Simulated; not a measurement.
C4H8O2 at 8 levels of theory: results, times and hardware

C4H8O2 has 14 atoms, and is taken here with a charge of +1 and with spin multiplicity 2. A run at the CCSD(T)/def2-TZVPP level (298 basis functions) finished in 3.0 min, on one NVIDIA H100 GPU and 1 thread of an AMD EPYC 7R13 (Zen 3). Every run below took under five minutes.

Neighbour distances: C–O 1.21 to 1.40 Å, C–C 1.51 to 1.53 Å, C–H 1.10 to 1.11 Å. The geometry need not be a minimum. Single points, computed with an electronic-structure code. Settings: unrestricted. Each one ran with one NVIDIA H100 GPU and 1 thread of an AMD EPYC 7R13 (Zen 3).

Method   Basis                       Energy (hartree)  Correlation energy (hartree)  Wall time  Notes
PBE      def2-TZVP (234 functions)   −307.09626        –                             4.0 s
r²SCAN   def2-TZVP (234 functions)   −307.29143        –                             7.5 s
B3LYP    def2-TZVP (234 functions)   −307.45934        –                             3.5 s
PBE0     def2-TZVP (234 functions)   −307.09822        –                             4.6 s
ωB97M-V  def2-TZVP (234 functions)   −307.31384        –                             10 s
B2PLYP   def2-TZVP (234 functions)   −307.19128        –                             4.6 s      6 frozen orbitals
MP2      def2-QZVPP (582 functions)  −306.81673        −1.15299                      16 s       6 frozen orbitals
CCSD(T)  def2-TZVPP (298 functions)  −306.83854        −1.18892                      3.0 min    6 frozen orbitals

No ratio to PBE/def2-TZVP is drawn for the higher levels, because of different settings or searches for a lower state.

The CCSD(T)/def2-TZVPP run was launched with:
    dft run in.yaml --threads 1 --pin off --events-out ev --progress --plain --max-ram 16896MiB --backend cuda --devices 0, --max-vram 18GiB

Each time is the wall time of a single run on a host shared with other jobs, which makes it rough. Other jobs may have used the GPU too. The program was a development build of December 2026, and later builds may differ in speed. Unless noted, its times include a search for a lower state from other starts. Results belong to these settings; their convergence is not shown here.
